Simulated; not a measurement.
# Be2H4 at 12 levels of theory: results, times and hardware

Be2H4 has 6 atoms, and is taken here with a charge of +1 and with spin multiplicity 2. A run at the full CI/STO-3G level (14 basis functions) finished in 1.7 min, on 1 thread of an Arm Neoverse V1.

Neighbour distances: Be–Be 2.04 Å, Be–H 1.29 to 1.48 Å. Single points, run with an electronic-structure code. Settings: STO-3G (14 functions); unrestricted. Hardware for each run: 1 thread of an Arm Neoverse V1.

| Method | Energy (hartree) | Correlation energy (hartree) | Wall time | Notes |
| --- | --- | --- | --- | --- |
| PBE | −30.96664 | – | 3.9 s |  |
| revPBE | −31.04297 | – | 3.6 s |  |
| r²SCAN | −31.01653 | – | 6.0 s |  |
| HF | −30.75401 | – | 0.12 s |  |
| HSE06 | −30.97088 | – | 3.9 s |  |
| PBE0 | −30.97373 | – | 1.8 s |  |
| ωB97M-V | −30.99504 | – | 35 s |  |
| B2PLYP | −30.96223 | – | 2.3 s | no frozen orbitals |
| MP2 | −30.79748 | −0.04347 | 0.12 s | no frozen orbitals |
| RPA@PBE | −30.92058 | −0.19315 | 4.5 s | no frozen orbitals |
| CCSD(T) | −30.81936 | −0.06535 | 0.26 s | no frozen orbitals |
| full CI | −30.82245 | – | 1.7 min | no frozen orbitals |

No ratio to PBE is drawn for the higher levels, because of different settings or searches for a lower state. MP2 gives 67 % of the correlation energy of CCSD(T). The T1 diagnostic reaches 0.074, so coupled cluster is less dependable here than usual.

The full CI run was launched with `dft run job.yaml --threads 1 --pin off --max-ram 2610MiB --events-out events.jsonl --progress --plain --runs-dir runs`.

Each time is the wall time of a single run on a shared host, where other jobs can slow it. The program was a development build of December 2026, and later builds may differ in speed. Unless noted, its times include a search for a lower state from other starts. The results hold for the settings shown, and need not be converged.
